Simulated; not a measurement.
# What PBE and RPA@PBE cost for C8H18GeO3

C8H18GeO3 has 30 atoms, and is taken here as neutral and with spin multiplicity 1. A run at the RPA@PBE/def2-SVP level (276 basis functions) finished in 22 s, on 4 threads of an Arm Neoverse V2, building on an earlier run. Every run below took under a minute.

Neighbour distances include: Ge–O 1.76 to 1.78 Å, Ge–C 1.92 Å, C–O 1.42 Å, C–C 1.34 to 1.52 Å. Single points, run with an electronic-structure code. Settings: no search from other starts. Hardware for each run: 4 threads of an Arm Neoverse V2.

| Method | Basis | Energy (hartree) | Correlation energy (hartree) | HOMO–LUMO gap (eV) | Dipole (D) | Wall time | Notes |
| --- | --- | --- | --- | --- | --- | --- | --- |
| PBE-D4 | def2-SVP (276 functions) | −2616.76257 | – | 4.49 | – | 5.0 s | started from an earlier run |
| r²SCAN-D4 | def2-TZVP (497 functions) | −2618.30720 | – | 4.99 | 1.36 | 23 s | started from an earlier run; also forces |
| HF | 6-31G (162 functions) | −2612.86856 | – | 14.07 | – | 2.7 s |  |
| B3LYP-D4 | 6-31G (162 functions) | −2618.00454 | – | 6.67 | – | 5.5 s |  |
| PBE0-D4 | def2-SVP (276 functions) | −2616.87314 | – | 7.10 | – | 11 s | started from an earlier run |
| MP2 | def2-SVP (276 functions) | −2614.65693 | −1.90382 | – | – | 13 s | 20 frozen orbitals; started from an earlier run |
| RPA@PBE | def2-SVP (276 functions) | −2615.66639 | −3.03287 | – | – | 22 s | 20 frozen orbitals; started from an earlier run |

With matching settings and hardware, B3LYP-D4/6-31G took about 2.1 times as long as HF/6-31G. No ratio to HF/6-31G is drawn for PBE0-D4/def2-SVP, MP2/def2-SVP or RPA@PBE/def2-SVP, since the runs differ in settings.

The RPA@PBE/def2-SVP run was launched with `dft run in.yaml --threads 4 --pin off --events-out ev --progress --plain --max-ram 6963MiB`.

Each time is the wall time of a single run on a shared host, where other jobs can slow it. The program was a development build of December 2026, and later builds may differ in speed. Results belong to these settings; their convergence is not shown here.
